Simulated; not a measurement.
What PBE and PBE0 cost for C4H5B2F

C4H5B2F has 12 atoms, and is taken here as neutral and with spin multiplicity 3, which need not be its ground state. A run at the PBE0-D4/def2-TZVP level (247 basis functions) finished in 8.0 s, on 4 threads of an Arm Neoverse V2. Every run below took under ten seconds.

Neighbour distances include: C–F 1.33 Å, C–C 1.43 to 1.46 Å, B–C 1.54 to 1.76 Å, B–B 1.83 Å. Single points, computed with an electronic-structure code. Settings: def2-TZVP (247 functions); unrestricted; no search from other starts. Each one ran with 4 threads of an Arm Neoverse V2.

Method     Energy (hartree)  Wall time  Notes
PBE-D4     −304.50645        5.5 s      started from an earlier run
r²SCAN-D4  −304.71225        9.0 s      started from an earlier run
PBE0-D4    −304.53114        8.0 s

No ratio to PBE-D4 is drawn for r²SCAN-D4 or PBE0-D4, because of different settings or a start from an earlier run.

The PBE0-D4 run was launched with:
    dft run in.yaml --threads 4 --pin off --events-out ev --progress --plain --max-ram 4787MiB

Times are wall-clock times, each measured once on a host shared with other jobs, which makes it rough. The program was a development build of December 2026, and later builds may differ in speed. Results belong to these settings; their convergence is not shown here.
